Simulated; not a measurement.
# C4H7P at 2 levels of theory: results, times and hardware

C4H7P (SMILES C=CC(C)=P) has 12 atoms, and is taken here as neutral and with spin multiplicity 1. A run at the r²SCAN-D4/def2-SVP level (109 basis functions) took 1.8 s, on 2 threads of an Arm Neoverse V2.

Neighbour distances: C–P 1.70 Å, C–C 1.33 to 1.50 Å, P–H 1.40 Å, C–H 1.08 to 1.09 Å. Single points, computed with an electronic-structure code. Each run used 2 threads of an Arm Neoverse V2.
- r²SCAN-D4 (def2-SVP, 109 functions; no search from other starts): 1.8 s; energy −497.58881 hartree
- HF (STO-3G, 36 functions): 0.16 s; energy −490.51254 hartree

No ratio is drawn from the two times, since the runs differ in settings.

The r²SCAN-D4/def2-SVP run was launched with `dft run input.yaml --threads 2 --pin off --max-ram 4350MiB --events-out events.jsonl --progress --plain --runs-dir runs`.

Times are wall-clock times, each measured once on a host shared with other jobs, which makes it rough. The program was a development build of December 2026, and later builds may differ in speed. Unless noted, its times include a search for a lower state from other starts. The results hold for the settings shown, and need not be converged.
